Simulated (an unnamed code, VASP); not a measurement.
# Timings for ZrSi: PBE and r²SCAN

The system is a crystal of composition ZrSi. A run at the r²SCAN level (2 atoms, 5×5×5 k mesh) took 14 s in VASP, with 1 MPI rank on an AMD EPYC 9R45 (Zen 5).

Starting cell: 6 atoms, space group Pm-3m, edges of 4.638 Å, angles of 90°, 16.63 Å³ per atom. Relaxation of cell and atoms, run with the unnamed code. Settings: plane waves to 420 eV with PAW; a 4×4×4 k mesh; no spin polarisation; PBE. Result: relaxed volume 24.06 Å³/atom, no gap.

Another cell: 2 atoms, space group Pm-3m, edges of 3.355 Å, angles of 90°, 18.88 Å³ per atom. Single point, run with VASP 6.6.1. Settings: plane waves to 520 eV with PAW (Si, Zr_sv); a 5×5×5 k mesh; no spin polarisation. r²SCAN took 14 s with 1 MPI rank on an AMD EPYC 9R45 (Zen 5). Result: no gap, pressure −3.8 GPa.

The time of r²SCAN includes a first step with PBE, which took 2.7 s.

Each step of the r²SCAN run was launched with `mpirun -np 1 vasp_std > vasp.out`.

Each time is the wall time of a single run on a shared host, where other jobs can slow it. Results belong to these settings; their convergence is not shown here.
